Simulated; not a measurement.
# What r²SCAN and PBE0 cost for CH4FNS

CH4FNS (SMILES NC(F)S) has 8 atoms, and is taken here as neutral and with spin multiplicity 3, which need not be its ground state. A run at the PBE0/def2-TZVPD level (196 basis functions) took 11 s, on 2 threads of an Arm Neoverse V1. Every run below took under a minute.

Neighbour distances include: C–S 1.83 Å, C–F 1.37 Å, C–N 1.43 Å, S–H 1.35 Å. Single point, run with an electronic-structure code. Settings: def2-TZVPD (196 functions); unrestricted. PBE0 took 11 s on 2 threads of an Arm Neoverse V1. Result: energy −592.85491 hartree.

Another geometry was used too. Neighbour distances include: C–S 1.83 Å, C–F 1.37 Å, C–N 1.42 Å, S–H 1.33 Å. Single point, computed with an electronic-structure code. Settings: def2-SVP (80 functions); unrestricted; no search from other starts. r²SCAN-D4 took 2.8 s on 2 threads of an Arm Neoverse V1. Result: energy −592.67706 hartree.

The PBE0/def2-TZVPD run was launched with `dft run input.yaml --threads 2 --pin off --max-ram 4350MiB --events-out events.jsonl --progress --plain --runs-dir runs`.

Times are wall-clock times, each measured once on a shared host, where other jobs can slow it. The times of the program are those of a development build of December 2026. Unless noted, its times include a search for a lower state from other starts. The results hold for the settings shown, and need not be converged.
